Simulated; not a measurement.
What LDA and CCSD(T) cost for C4H3F5

C4H3F5 (SMILES FC(=CC(F)F)C(F)F) has 12 atoms, and is taken here as neutral and with spin multiplicity 1. A run at the CCSD(T)/def2-TZVPP level (321 basis functions) finished in 20 s, on one NVIDIA H100 GPU and 2 threads of an AMD EPYC 7R13 (Zen 3). Every run below took under a minute.

Neighbour distances: C–F 1.34 to 1.36 Å, C–C 1.32 to 1.50 Å, C–H 1.09 to 1.10 Å. Single points, run with an electronic-structure code. Hardware for each run: one NVIDIA H100 GPU and 2 threads of an AMD EPYC 7R13 (Zen 3).

Method     Basis                       Energy (hartree)  Correlation energy (hartree)  HOMO–LUMO gap (eV)  Dipole (D)  Wall time  Notes
LDA        def2-TZVPP (321 functions)  −649.13905        –                             5.16                –           10 s
BLYP-D4    def2-TZVPP (321 functions)  −653.61909        –                             5.22                –           10 s
B97M-V     def2-TZVPP (321 functions)  −653.51907        –                             5.82                –           8.0 s
r²SCAN-D4  def2-TZVPP (321 functions)  −653.40660        –                             5.69                1.78        10 s       also forces
BHLYP-D4   def2-TZVPP (321 functions)  −653.42791        –                             9.89                –           9.6 s
HSE06-D4   def2-TZVPP (321 functions)  −653.01890        –                             6.78                –           9.5 s
PBE0-D4    def2-TZVPP (321 functions)  −653.04734        –                             7.57                –           9.6 s
B2PLYP     def2-TZVPP (321 functions)  −653.29765        –                             –                   –           8.5 s      9 frozen orbitals
MP2        def2-QZVPP (603 functions)  −652.71571        −2.02925                      –                   –           15 s       9 frozen orbitals
RPA@PBE    def2-TZVPP (321 functions)  −653.38570        −2.83959                      –                   –           17 s       9 frozen orbitals
CCSD(T)    def2-TZVPP (321 functions)  −652.61459        −1.95593                      –                   –           20 s       9 frozen orbitals

No ratio to LDA/def2-TZVPP is drawn for the higher levels, because of different settings or a GPU on a shared host.

The CCSD(T)/def2-TZVPP run was launched with:
    dft run in.yaml --threads 2 --pin off --events-out ev --progress --plain --max-ram 32768MiB --backend cuda --devices 0, --max-vram 18GiB

Times are wall-clock times, each measured once on a host shared with other jobs, which makes it rough. Other jobs may have used the GPU too. The program was a development build of December 2026, and later builds may differ in speed. Unless noted, its times include a search for a lower state from other starts. The results hold for the settings shown, and need not be converged.
